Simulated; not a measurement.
# GaS: results and run times by method

The system is a crystal of composition GaS. A run at the G₀W₀@PBE level (4 atoms, 4×4×4 k mesh) finished in 8.4 min, on 4 threads of an Intel Xeon 6975P-C (Granite Rapids). Every run below took under ten minutes.

Cell: 4 atoms, space group R-3m, edges of 8.256 Å, angles of 25.2°, 22.46 Å³ per atom. Single points, run with an electronic-structure code. Settings: no spin polarisation.

| Method | Basis | k mesh | Gap (eV) | Pressure (GPa) | Largest force (eV/Å) | Wall time | Hardware | Notes |
| --- | --- | --- | --- | --- | --- | --- | --- | --- |
| PBE | PAW, 420 eV | 6×6×6 | 1.67 | 2.3 | 0.212 | 6.3 s | 1 thread, Intel Xeon Platinum 8259CL (Cascade Lake) | also forces and stress |
| r²SCAN | PAW, 500 eV | 9×9×9 | 2.23 | 0.0 | 0.044 | 49 s | 2 threads, Intel Xeon at 2.5 GHz (Skylake/Cascade Lake) | also forces, stress, bands on a path and band characters |
| HSE06 | PAW, 420 eV | 6×6×6 | 2.64 | 0.5 | 0.153 | 2.9 min | 1 × NVIDIA H100 + 2 threads, AMD EPYC 7R13 (Zen 3) | also forces, stress and bands on a path |
| PBE0 | PAW, 420 eV | 6×6×6 | 3.33 | 0.3 | 0.161 | 2.3 min | 1 × NVIDIA H100 + 2 threads, AMD EPYC 7R13 (Zen 3) | also forces, stress and bands on a path |
| G₀W₀@PBE | PAW, 500 eV | 4×4×4 | 2.74 | – | – | 8.4 min | 4 threads, Intel Xeon 6975P-C (Granite Rapids) | 561 empty bands; screening to 300 eV; contour deformation |
| G₀W₀@PBEsol | PAW, 420 eV | 6×6×6 | 2.70 | – | – | 2.7 min | 1 × NVIDIA H100 + 2 threads, AMD EPYC 7R13 (Zen 3) | 665 empty bands; screening to 220 eV; contour deformation |

No ratio to PBE is drawn for the higher levels, since the runs differ in hardware and settings. From PBE to HSE06 the gap goes from 1.67 to 2.64 eV. The 2.74 eV of G₀W₀@PBE is a quasiparticle gap; its starting point has 1.67 eV.

The starting cell is the same as above. Relaxations of cell and atoms, computed with an electronic-structure code. Settings: plane waves to 420 eV with PAW; a 6×6×6 k mesh; no spin polarisation.

| Method | Relaxed volume (Å³/atom) | Gap (eV) | Wall time | Hardware | Notes |
| --- | --- | --- | --- | --- | --- |
| PBE-D3(BJ) | 21.59 | 1.47 | 6.6 s | 2 threads, Intel Xeon Platinum 8488C (Sapphire Rapids) |  |
| HSE06 | 24.19 | 2.92 | 5.0 min | 1 × NVIDIA H100 + 2 threads, AMD EPYC 7R13 (Zen 3) | also fields on a grid |

No ratio is drawn from the two times, since the runs differ in hardware and settings. The cell relaxes to 24.19 Å³ per atom with HSE06, against 21.59 with PBE-D3(BJ).

Starting cell: 4 atoms, space group R-3m, edges of 7.963 Å, angles of 26.1°, 21.58 Å³ per atom. Relaxations of cell and atoms, computed with an electronic-structure code. Settings: an 8×8×8 k mesh; no spin polarisation. Each run used 2 threads of an Arm Neoverse V2.

| Method | Basis | Relaxed volume (Å³/atom) | Gap (eV) | Wall time | Notes |
| --- | --- | --- | --- | --- | --- |
| PBE-D4 | PAW, 420 eV | 21.26 | 1.47 | 20 s | also fields on a grid |
| r²SCAN+rVV10 | PAW, 500 eV | 21.61 | 1.94 | 62 s |  |

No cost ratio is given, since the runs differ in settings.

The G₀W₀@PBE run was launched with `dft run input.yaml --threads 4 --pin off --max-ram 14336MiB --backend cpu --events-out ev --progress --plain --runs-dir out`.

Times are wall-clock times, each measured once on a shared host, where other jobs can slow it. Other jobs may have used the GPU too. The program was a development build of December 2026, and later builds may differ in speed. Gaps are read on the k mesh, which can miss the band edges. The results hold for the settings shown, and need not be converged.
